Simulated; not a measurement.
# The cost of calculations on CH3Cl3OTi

CH3Cl3OTi has 9 atoms, and is taken here as neutral and with spin multiplicity 1. A geometry optimisation at the PBE0/def2-SVP level (128 basis functions) finished in 33 s, on one NVIDIA H100 GPU and 1 thread of an AMD EPYC 7R13 (Zen 3). Every run below took under a minute.

Neighbour distances at the start include: Ti–Cl 2.24 to 2.35 Å, Ti–O 1.99 Å, Ti–C 2.75 Å, C–O 1.39 Å. Geometry optimisations, computed with an electronic-structure code. Settings: def2-SVP (128 functions).

| Method | Energy (hartree) | Dipole (D) | Wall time | Hardware |
| --- | --- | --- | --- | --- |
| PBE-D4 | −2343.94207 | 3.72 | 18 s | 8 threads, Arm Neoverse V2 |
| PBE0 | −2344.04799 | 3.85 | 33 s | 1 × NVIDIA H100 + 1 thread, AMD EPYC 7R13 (Zen 3) |

No cost ratio is given, since the runs differ in hardware and settings.

The PBE0 run was launched with `dft run in.yaml --threads 1 --pin off --events-out ev --progress --plain --max-ram 15360MiB --backend cuda --devices 0, --max-vram 18GiB`.

Each time is the wall time of a single run on a shared host, where other jobs can slow it. Other jobs may have used the GPU too. The times of the program are those of a development build of December 2026. Unless noted, its times include a search for a lower state from other starts. The results hold for the settings shown, and need not be converged.
